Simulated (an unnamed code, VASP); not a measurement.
Timings for Rb3As: PBE, G₀W₀@PBE and more

The system is a crystal of composition Rb3As. A run at the G₀W₀@PBE level (4 atoms, 4×4×4 k mesh) needed 93 s in the unnamed code, on 2 threads of an Arm Neoverse V1.

Cell: 4 atoms, space group Fm-3m, edges of 5.981 Å, angles of 60°, 37.82 Å³ per atom. Single points, computed with the unnamed code. Settings: no spin polarisation.

Method    Basis        k mesh  Gap (eV)  Pressure (GPa)  Wall time  Hardware                          Notes
PBE       PAW, 420 eV  6×6×6   0.35      0.7             2.1 s      2 threads, AMD EPYC 7R13 (Zen 3)  also forces, stress and bands on a path
r²SCAN    PAW, 500 eV  4×4×4   0.85      0.0             2.9 s      2 threads, AMD EPYC 7R13 (Zen 3)  also forces and stress
HSE06     PAW, 420 eV  4×4×4   0.96      0.3             37 s       4 threads, Arm Neoverse V2        also forces, stress and bands on a path
PBE0      PAW, 420 eV  4×4×4   1.55      0.2             67 s       2 threads, Arm Neoverse V2        also forces, stress and bands on a path
G₀W₀@PBE  PAW, 420 eV  4×4×4   0.87      –               93 s       2 threads, Arm Neoverse V1        245 empty bands; screening to 80 eV; contour deformation

No ratio to PBE is drawn for the higher levels, since the runs differ in hardware or settings. The 0.87 eV of G₀W₀@PBE is a quasiparticle gap; its starting point has 0.35 eV.

The cell is the same as above. Single points, run with VASP 6.6.1. Settings: no spin polarisation.

Method  Basis                    k mesh  Gap (eV)  Pressure (GPa)  Hardware                                         Notes
PBE     PAW (As, Rb_sv), 500 eV  4×4×4   0.35      0.8             1 MPI rank, Intel Xeon 6975P-C (Granite Rapids)  also fields on a grid
r²SCAN  PAW (As, Rb_sv), 550 eV  6×6×6   0.86      0.0             1 MPI rank, Intel Xeon 6975P-C (Granite Rapids)
HSE06   PAW (As, Rb_sv), 400 eV  4×4×4   0.96      0.2             1 MPI rank, AMD EPYC 7R13 (Zen 3)

Starting cell: 4 atoms, space group Fm-3m, edges of 6.088 Å, angles of 60°, 39.89 Å³ per atom. Relaxations of cell and atoms, run with the unnamed code. Settings: a 6×6×6 k mesh; no spin polarisation. Each one ran with 2 threads of an Arm Neoverse V2.

Method  Basis        Relaxed volume (Å³/atom)  Gap (eV)  Wall time
PBEsol  PAW, 420 eV  36.88                     0.34      6.7 s
r²SCAN  PAW, 500 eV  37.82                     0.86      18 s

No cost ratio is given, since the runs differ in settings.

The G₀W₀@PBE run was launched with:
    dft run input.yaml --threads 2 --pin off --max-ram 3686MiB --backend cpu --events-out ev --progress --plain --runs-dir out

Each time is the wall time of a single run on a shared host, where other jobs can slow it. The times of the unnamed code are those of a development build of December 2026. Gaps are read on the k mesh, which can miss the band edges. The results hold for the settings shown, and need not be converged.
